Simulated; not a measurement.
TaSeS: results and run times by method

The system is a sheet of composition TaSeS. A run at the r²SCAN level (3 atoms, 18×18×1 k mesh) needed 99 s, on 1 thread of an Intel Xeon 6975P-C (Granite Rapids).

Cell: 3 atoms, edges of 3.406, 3.406 and 30.399 Å, angles of 90°, 90° and 120°. Single points with forces, stress and populations, computed with an electronic-structure code.

Method  Basis        k mesh   Gap (eV)  Largest force (eV/Å)  Net moment (μB)  Wall time  Hardware                                       Notes
PBE     PAW, 420 eV  6×6×1    none      0.044                 0.48             16 s       1 thread, Arm Neoverse V2                      spin-polarised
r²SCAN  PAW, 500 eV  18×18×1  none      0.336                 –                99 s       1 thread, Intel Xeon 6975P-C (Granite Rapids)  no spin polarisation; also bands on a path, DOS and Bader charges

No cost ratio is given, since the runs differ in hardware and settings.

The r²SCAN run was launched with:
    dft run input.yaml --threads 1 --pin off --max-ram 3072MiB --backend cpu --events-out ev --progress --plain --runs-dir out

Each time is the wall time of a single run on a shared host, where other jobs can slow it. The program was a development build of December 2026, and later builds may differ in speed. The results hold for the settings shown, and need not be converged.
